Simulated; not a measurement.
# Timings for In4Te3: PBE and r²SCAN

The system is a crystal of composition In4Te3. A run at the r²SCAN level (7 atoms, 12×12×12 k mesh) needed 2.1 min, on 1 thread of an Intel Xeon 6975P-C (Granite Rapids). Every run below took under five minutes.

Cell: 7 atoms, space group R-3m, edges of 13.337 Å, angles of 19.1°, 31.70 Å³ per atom. Single points with forces and stress, computed with an electronic-structure code. Settings: a 12×12×12 k mesh; no spin polarisation. Hardware for each run: 1 thread of an Intel Xeon 6975P-C (Granite Rapids).

| Method | Basis | Gap (eV) | Pressure (GPa) | Largest force (eV/Å) | Wall time | Notes |
| --- | --- | --- | --- | --- | --- | --- |
| PBE | PAW, 420 eV | none | 0.0 | 0.003 | 4.4 min | also bands on a path, DOS, Bader charges, populations and fields on a grid |
| r²SCAN | PAW, 500 eV | none | −1.2 | 0.024 | 2.1 min |  |

No ratio is drawn from the two times, since the runs differ in settings.

The r²SCAN run was launched with `dft run input.yaml --threads 1 --pin off --max-ram 2560MiB --backend cpu --events-out ev --progress --plain --runs-dir out`.

Each time is the wall time of a single run on a host shared with other jobs, which makes it rough. The times of the program are those of a development build of December 2026. The results hold for the settings shown, and need not be converged.
